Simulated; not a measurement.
# BSi2H4Cl: results and run times by method

BSi2H4Cl has 8 atoms, and is taken here as neutral and with spin multiplicity 1. A run at the r²SCAN-D4/def2-SVP level (88 basis functions) needed 1.4 s, on 1 thread of an Intel Xeon 6975P-C (Granite Rapids). Every run below took under ten seconds.

Neighbour distances: Si–Si 2.29 Å, B–Cl 1.67 Å, Si–H 1.47 to 1.48 Å, B–H 1.24 Å. No bond of normal length joins BHCl and Si2H3, which come within 2.11 Å. Single points, computed with an electronic-structure code. Each run used 1 thread of an Intel Xeon 6975P-C (Granite Rapids).
- r²SCAN-D4 (def2-SVP, 88 functions; no search from other starts): 1.4 s; energy −1065.81474 hartree, HOMO–LUMO gap 0.30 eV
- HF (STO-3G, 36 functions): 0.28 s; energy −1052.22110 hartree

No ratio is drawn from the two times, since the runs differ in settings.

The r²SCAN-D4/def2-SVP run was launched with `dft run input.yaml --threads 1 --pin off --max-ram 2610MiB --events-out events.jsonl --progress --plain --runs-dir runs`.

Each time is the wall time of a single run on a shared host, where other jobs can slow it. The times of the program are those of a development build of December 2026. Unless noted, its times include a search for a lower state from other starts. The results hold for the settings shown, and need not be converged.
